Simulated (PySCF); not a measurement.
# The cost of calculations on C4H8O2

C4H8O2 (SMILES CCCOC=O) has 14 atoms, and is taken here as neutral and with spin multiplicity 1. A run at the B97-2/ma-def2-TZVP level (258 basis functions) took 13 s in PySCF, on 1 thread of an Intel Xeon Platinum 8488C (Sapphire Rapids). Every run below took under a minute.

Neighbour distances: C–O 1.20 to 1.43 Å, C–C 1.52 Å, C–H 1.10 to 1.11 Å. Single points, computed with PySCF 2.14.0 (with in-house routines). Settings: ma-def2-TZVP (258 functions); density fitting. Each run used 1 thread of an Intel Xeon Platinum 8488C (Sapphire Rapids).

| Method | Energy (hartree) | HOMO–LUMO gap (eV) | Dipole (D) | Wall time |
| --- | --- | --- | --- | --- |
| LDA | −305.28471 | 5.36 | 2.06 | 23 s |
| B97-2 | −307.70842 | 7.85 | 2.04 | 13 s |
| ωB97X-D3(BJ) | −307.92871 | 11.90 | 2.05 | 19 s |

On like hardware and at like settings, ωB97X-D3(BJ) took about 0.82 times as long as LDA. A ratio under one can come from fewer iterations or a quieter host.

Times are wall-clock times, each measured once on a host shared with other jobs, which makes it rough. Results belong to these settings; their convergence is not shown here.
